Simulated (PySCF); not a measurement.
Timings for C3H14NOPSi2: PBE0 and B3LYP

C3H14NOPSi2 (SMILES CCP(C)(=O)N([SiH3])[SiH3]) has 22 atoms, and is taken here as neutral and with spin multiplicity 1. An NMR calculation at the B3LYP/pcSseg-1 level (227 basis functions) finished in 49 s in PySCF, on 1 thread of an Arm Neoverse V2. Every run below took under a minute.

Neighbour distances include: P–O 1.50 Å, P–N 1.69 Å, C–P 1.81 to 1.82 Å, Si–N 1.75 to 1.78 Å. NMR calculations, computed with PySCF 2.14.0 (with in-house routines). Settings: pcSseg-1 (227 functions); density fitting. Each run used 1 thread of an Arm Neoverse V2.

Method  Mean C shielding (ppm)  Mean H shielding (ppm)  HOMO–LUMO gap (eV)  Wall time  Notes
B3LYP   161.5                   28.71                   7.30                49 s
PBE0    167.7                   28.49                   7.85                49 s       continuum solvent, methanol

No ratio is drawn from the two times, since the runs differ in settings.

Each time is the wall time of a single run on a shared host, where other jobs can slow it. Results belong to these settings; their convergence is not shown here.
